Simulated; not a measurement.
# Timings for C3H7NOSi: PBE, CCSD(T) and more

C3H7NOSi (SMILES C=CN([SiH3])C=O) has 13 atoms, and is taken here as neutral and with spin multiplicity 1. A run at the CCSD(T)/def2-TZVPP level (295 basis functions) needed 3.6 min, on 4 threads of an AMD EPYC 9R45 (Zen 5).

Neighbour distances include: Si–N 1.76 Å, C–O 1.20 Å, C–N 1.38 to 1.40 Å, C–C 1.33 Å. Single points, computed with an electronic-structure code. Hardware for each run: 4 threads of an AMD EPYC 9R45 (Zen 5).

| Method | Basis | Energy (hartree) | Correlation energy (hartree) | HOMO–LUMO gap (eV) | Dipole (D) | Wall time | Notes |
| --- | --- | --- | --- | --- | --- | --- | --- |
| PBE-D4 | def2-TZVPP (295 functions) | −537.66495 | – | 4.36 | 2.92 | 1.4 s | also forces |
| r²SCAN-D4 | def2-TZVPP (295 functions) | −537.94426 | – | 4.76 | 3.00 | 2.1 s | also forces |
| B3LYP-D4 | def2-TZVPP (295 functions) | −538.15286 | – | 6.00 | 3.08 | 2.5 s | also forces |
| PBE0-D4 | def2-TZVPP (295 functions) | −537.70340 | – | 6.45 | – | 1.6 s |  |
| ωB97X-V | def2-TZVPP (295 functions) | −537.98246 | – | 10.90 | – | 3.6 s |  |
| B2PLYP | def2-TZVPP (295 functions) | −537.78896 | – | – | – | 3.2 s | 10 frozen orbitals |
| MP2 | def2-QZVPP (565 functions) | −537.17020 | −1.11243 | – | – | 13 s | 10 frozen orbitals |
| CCSD(T) | def2-TZVPP (295 functions) | −537.16576 | −1.12836 | – | – | 3.6 min | 10 frozen orbitals |

On like hardware and at like settings, r²SCAN-D4/def2-TZVPP took about 1.5 times as long as PBE-D4/def2-TZVPP, and B3LYP-D4/def2-TZVPP about 1.8 times. No ratio to PBE-D4/def2-TZVPP is drawn for the other higher levels, since the runs differ in settings.

The CCSD(T)/def2-TZVPP run was launched with `dft run in.yaml --threads 4 --pin off --events-out ev --progress --plain --max-ram 10444MiB`.

Each time is the wall time of a single run on a host shared with other jobs, which makes it rough. The times of the program are those of a development build of December 2026. Unless noted, its times include a search for a lower state from other starts. The results hold for the settings shown, and need not be converged.
